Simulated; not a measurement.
# The cost of calculations on SrLaBr5

The system is a crystal of composition SrLaBr5. A run at the r²SCAN level (14 atoms, 4×6×2 k mesh) needed 2.1 min, on 1 thread of an Arm Neoverse V2. Every run below took under five minutes.

Cell: 14 atoms, space group P2_1/m, edges of 7.964, 4.412 and 13.966 Å, angles of 90°, 93.3° and 90°, 34.99 Å³ per atom. Single points with forces, stress, populations and field gradients, run with an electronic-structure code. Settings: a 4×6×2 k mesh; no spin polarisation. Hardware for each run: 1 thread of an Arm Neoverse V2.
- PBE (plane waves to 420 eV with PAW; also fields on a grid): 65 s; gap 2.78 eV, pressure −0.1 GPa, largest force 0.065 eV/Å
- r²SCAN (plane waves to 500 eV with PAW): 2.1 min; gap 3.29 eV, pressure −0.6 GPa, largest force 0.075 eV/Å

No ratio is drawn from the two times, since the runs differ in settings.

The r²SCAN run was launched with `dft run input.yaml --threads 1 --pin off --max-ram 2560MiB --backend cpu --events-out ev --progress --plain --runs-dir out`.

Each time is the wall time of a single run on a host shared with other jobs, which makes it rough. The program was a development build of December 2026, and later builds may differ in speed. Gaps are read on the k mesh, which can miss the band edges. The results hold for the settings shown, and need not be converged.
